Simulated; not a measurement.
# BGeH4Cl: results and run times by method

BGeH4Cl has 7 atoms, and is taken here with a charge of +1 and with spin multiplicity 2. A run at the CCSD(T)/def2-SVP level (84 basis functions) needed 46 s, on 1 thread of an Arm Neoverse V2. Every run below took under five minutes.

Neighbour distances: B–Ge 2.07 Å, B–Cl 1.74 Å, Ge–H 1.54 Å, B–H 1.19 Å. Single points, computed with an electronic-structure code. Settings: def2-SVP (84 functions); unrestricted. Each run used 1 thread of an Arm Neoverse V2.

| Method | Energy (hartree) | Correlation energy (hartree) | Wall time | Notes |
| --- | --- | --- | --- | --- |
| PBE | −2563.12100 | – | 9.6 s |  |
| SVWN5 | −2558.71887 | – | 5.1 s |  |
| r²SCAN | −2563.61893 | – | 25 s |  |
| HF | −2561.10132 | – | 5.4 s |  |
| B3LYP | −2563.73673 | – | 14 s |  |
| PBE0 | −2563.21610 | – | 14 s |  |
| ωB97M-V | −2563.49915 | – | 2.1 min |  |
| B2PLYP | −2563.10617 | – | 17 s | 15 frozen orbitals |
| MP2 | −2561.54560 | −0.44427 | 4.5 s | 15 frozen orbitals |
| RPA@PBE | −2561.81085 | −0.75482 | 21 s | 15 frozen orbitals |
| CCSD(T) | −2561.59698 | −0.49565 | 46 s | 15 frozen orbitals |

No ratio to PBE is drawn for the higher levels, because of different settings or searches for a lower state. MP2 gives 90 % of the correlation energy of CCSD(T).

The CCSD(T) run was launched with `dft run in.yaml --threads 1 --pin off --max-ram 2610MiB --events-out events.jsonl --progress --plain --runs-dir runs`.

Each time is the wall time of a single run on a host shared with other jobs, which makes it rough. The times of the program are those of a development build of December 2026. Unless noted, its times include a search for a lower state from other starts. Results belong to these settings; their convergence is not shown here.
